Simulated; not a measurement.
# Timings for CHBNSi: PBE, CCSD(T) and more

CHBNSi has 5 atoms, and is taken here as neutral and with spin multiplicity 2. A run at the CCSD(T)/def2-TZVPP level (149 basis functions) took 60 s, on 2 threads of an Arm Neoverse V1. Every run below took under five minutes.

Neighbour distances include: Si–N 1.77 Å, Si–C 1.84 Å, C–N 1.78 Å, B–N 1.39 Å. Single points, computed with an electronic-structure code. Settings: def2-TZVPP (149 functions); unrestricted. Each run used 2 threads of an Arm Neoverse V1.
- PBE-D4: 2.9 s; energy −407.42108 hartree
- r²SCAN-D4: 7.0 s; energy −407.61809 hartree
- B3LYP-D4: 3.9 s; energy −407.73715 hartree
- PBE0-D4: 3.7 s; energy −407.44681 hartree
- ωB97M-V: 13 s; energy −407.65540 hartree
- CCSD(T) (8 frozen orbitals): 60 s; energy −407.00171 hartree, correlation energy −0.57064 hartree

No ratio to PBE-D4 is drawn for the higher levels, because of different settings or searches for a lower state.

The CCSD(T) run was launched with `dft run in.yaml --threads 2 --pin off --events-out ev --progress --plain --max-ram 4352MiB`.

Times are wall-clock times, each measured once on a shared host, where other jobs can slow it. The times of the program are those of a development build of December 2026. Unless noted, its times include a search for a lower state from other starts. Results belong to these settings; their convergence is not shown here.
